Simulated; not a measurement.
How long does r²SCAN take for ZrNb2B4?

The system is a crystal of composition ZrNb2B4. A run at the r²SCAN level (7 atoms, 12×12×12 k mesh) finished in 38 s, on 1 thread of an Intel Xeon Platinum 8488C (Sapphire Rapids).

Starting cell: 7 atoms, space group R-3m, edges of 9.503 Å, angles of 18.5°, 10.81 Å³ per atom. Relaxation of cell and atoms, run with an electronic-structure code. Settings: plane waves to 420 eV with PAW; a 6×6×6 k mesh; no spin polarisation. PBE took 26 s on 1 thread of an Intel Xeon Platinum 8488C (Sapphire Rapids). Result: relaxed volume 11.49 Å³/atom, no gap.

Another cell: 7 atoms, space group R-3m, edges of 9.477 Å, angles of 19°, 11.23 Å³ per atom. Single point with forces and stress, run with an electronic-structure code. Settings: plane waves to 500 eV with PAW; a 12×12×12 k mesh; no spin polarisation. r²SCAN took 38 s on 1 thread of an Intel Xeon Platinum 8488C (Sapphire Rapids). Result: no gap, pressure −0.8 GPa, largest force 0.047 eV/Å.

The r²SCAN run was launched with:
    dft run input.yaml --threads 1 --pin off --max-ram 2560MiB --backend cpu --events-out ev --progress --plain --runs-dir out

Each time is the wall time of a single run on a shared host, where other jobs can slow it. The times of the program are those of a development build of December 2026. The results hold for the settings shown, and need not be converged.
